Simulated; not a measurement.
# How long does CCSD(T) take for C3H8SSi?

C3H8SSi (SMILES S[SiH2]C1CC1) has 13 atoms, and is taken here as neutral and with spin multiplicity 1. A run at the CCSD(T)/def2-SVP level (118 basis functions) took 13 s, on 2 threads of an Arm Neoverse V1.

Neighbour distances include: Si–S 2.17 Å, Si–C 1.86 Å, C–C 1.50 to 1.52 Å, S–H 1.35 Å. Single points, computed with an electronic-structure code. Each run used 2 threads of an Arm Neoverse V1.
- MP2 (def2-TZVPP, 289 functions; 13 frozen orbitals): 9.0 s; energy −805.60252 hartree, correlation energy −0.81186 hartree
- CCSD(T) (def2-SVP, 118 functions; 13 frozen orbitals): 13 s; energy −805.15982 hartree, correlation energy −0.73660 hartree

No ratio is drawn from the two times, since the runs differ in settings.

Another geometry was used too. Neighbour distances include: Si–S 2.15 Å, Si–C 1.88 Å, C–C 1.49 to 1.51 Å, S–H 1.32 Å. Single point, run with an electronic-structure code. Settings: def2-SVP (118 functions); no search from other starts. r²SCAN-D4 took 2.8 s on 2 threads of an Arm Neoverse V1. Result: energy −806.38503 hartree.

The CCSD(T)/def2-SVP run was launched with `dft run input.yaml --threads 2 --pin off --max-ram 4350MiB --events-out events.jsonl --progress --plain --runs-dir runs`.

Times are wall-clock times, each measured once on a shared host, where other jobs can slow it. The program was a development build of December 2026, and later builds may differ in speed. Unless noted, its times include a search for a lower state from other starts. Results belong to these settings; their convergence is not shown here.
